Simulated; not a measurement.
# What HF and r²SCAN cost for SiPH3Se

SiPH3Se (SMILES [PH3+][Si]=[Se]) has 6 atoms, and is taken here with a charge of +1 and with spin multiplicity 2. A run at the r²SCAN-D4/def2-SVP level (83 basis functions) finished in 5.4 s, on 1 thread of an Arm Neoverse V1. Every run below took under ten seconds.

Neighbour distances: Si–Se 2.11 Å, Si–P 2.44 Å, P–H 1.39 to 1.41 Å. Single points, run with an electronic-structure code. Settings: unrestricted. Each run used 1 thread of an Arm Neoverse V1.
- r²SCAN-D4 (def2-SVP, 83 functions; no search from other starts): 5.4 s; energy −3033.33338 hartree
- HF (STO-3G, 39 functions): 3.3 s; energy −2997.59295 hartree

No cost ratio is given, since the runs differ in settings. ⟨S²⟩ of the unrestricted determinant reaches 1.38, against 0.75 for a pure spin state.

The r²SCAN-D4/def2-SVP run was launched with `dft run input.yaml --threads 1 --pin off --max-ram 2610MiB --events-out events.jsonl --progress --plain --runs-dir runs`.

Times are wall-clock times, each measured once on a shared host, where other jobs can slow it. The program was a development build of December 2026, and later builds may differ in speed. Unless noted, its times include a search for a lower state from other starts. The results hold for the settings shown, and need not be converged.
